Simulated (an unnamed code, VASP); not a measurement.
# How long does r²SCAN take for Ca3Pd2?

The system is a crystal of composition Ca3Pd2. A run at the r²SCAN level (15 atoms, 6×6×6 k mesh) needed 21 min in VASP, with 4 MPI ranks on an Intel Xeon 6975P-C (Granite Rapids).

Starting cell: 15 atoms, space group R-3, edges of 7.643 Å, angles of 71.6°, 26.01 Å³ per atom. Relaxation of cell and atoms, run with the unnamed code. Settings: plane waves to 420 eV with PAW; a 6×6×6 k mesh; no spin polarisation; PBE. Result: relaxed volume 26.35 Å³/atom, no gap.

Another cell: 15 atoms, space group R-3, edges of 7.629 Å, angles of 71.6°, 25.86 Å³ per atom. Single point with forces and stress, computed with VASP 6.6.1. Settings: plane waves to 520 eV with PAW (Ca_sv, Pd); a 6×6×6 k mesh; no spin polarisation. r²SCAN took 21 min with 4 MPI ranks on an Intel Xeon 6975P-C (Granite Rapids). Result: no gap, pressure 0.2 GPa, largest force 0.018 eV/Å.

The time of r²SCAN includes a first step with PBE, which took 7.1 min. A busy host probably lengthened the run of r²SCAN.

Each step of the r²SCAN run was launched with `mpirun -np 4 vasp_std > vasp.out`.

Times are wall-clock times, each measured once on a shared host, where other jobs can slow it. The unnamed code was a development build of December 2026. The results hold for the settings shown, and need not be converged.
